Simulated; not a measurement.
# What PBE and CCSD(T) cost for Li5H5

Li5H5 has 10 atoms, and is taken here with a charge of +1 and with spin multiplicity 2. A run at the CCSD(T)/def2-TZVPP level (165 basis functions) finished in 6.2 min, on 4 threads of an Arm Neoverse V2, building on an earlier run. Every run below took under ten minutes.

Neighbour distances: Li–Li 2.45 to 3.09 Å, Li–H 1.67 to 1.89 Å. Single points, computed with an electronic-structure code. Settings: unrestricted. Each one ran with 4 threads of an Arm Neoverse V2.

| Method | Basis | Energy (hartree) | Correlation energy (hartree) | Wall time | Notes |
| --- | --- | --- | --- | --- | --- |
| PBE-D4 | def2-TZVP (100 functions) | −40.24227 | – | 1.2 s | no search from other starts; started from an earlier run |
| r²SCAN-D4 | def2-TZVP (100 functions) | −40.34024 | – | 2.1 s | no search from other starts; started from an earlier run |
| PBE0-D4 | def2-TZVP (100 functions) | −40.25811 | – | 3.2 s |  |
| CCSD(T) | def2-TZVPP (165 functions) | −40.26049 | −0.34033 | 6.2 min | no frozen orbitals; no search from other starts; started from an earlier run |

No ratio to PBE-D4/def2-TZVP is drawn for r²SCAN-D4/def2-TZVP, PBE0-D4/def2-TZVP or CCSD(T)/def2-TZVPP, because of different settings or a start from an earlier run. The T1 diagnostic reaches 0.056, so coupled cluster is less dependable here than usual.

The CCSD(T)/def2-TZVPP run was launched with `dft run in.yaml --threads 4 --pin off --events-out ev --progress --plain --max-ram 3916MiB`.

Times are wall-clock times, each measured once on a shared host, where other jobs can slow it. The program was a development build of December 2026, and later builds may differ in speed. Unless noted, its times include a search for a lower state from other starts. Results belong to these settings; their convergence is not shown here.
